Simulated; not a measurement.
How long does CCSD(T) take for ZrSiN3H9O4?

ZrSiN3H9O4 has 18 atoms, and is taken here as neutral and with spin multiplicity 1. A run at the CCSD(T)/def2-TZVPP level needed 35 s, on one NVIDIA H100 GPU and 4 threads of an AMD EPYC 7R13 (Zen 3). Every run below took under a minute.

Neighbour distances include: Zr–Si 3.31 Å, Zr–O 1.95 Å, Zr–N 2.03 to 2.09 Å, Si–O 1.65 Å. Single points, run with an electronic-structure code. Settings: def2-TZVPP; core potential. Hardware for each run: one NVIDIA H100 GPU and 4 threads of an AMD EPYC 7R13 (Zen 3).

Method     Energy (hartree)  Dipole (D)  Wall time  Notes
PBE-D4     −807.13123        3.27        2.7 s      also forces
r²SCAN-D4  −807.54272        3.31        2.8 s      also forces
B3LYP-D4   −807.83828        3.34        2.6 s      also forces
PBE0-D4    −807.13299        3.36        3.1 s      also forces
ωB97M-V    −807.52160        3.32        4.4 s      also forces
B2PLYP     −807.25319        –           4.2 s
MP2        −806.23944        –           1.8 s
CCSD(T)    −806.34403        –           35 s

No ratio to PBE-D4 is drawn for the higher levels, because of different settings or a GPU on a shared host.

Times are wall-clock times, each measured once on a host shared with other jobs, which makes it rough. Other jobs may have used the GPU too. The program was a development build of December 2026, and later builds may differ in speed. Unless noted, its times include a search for a lower state from other starts. Results belong to these settings; their convergence is not shown here.
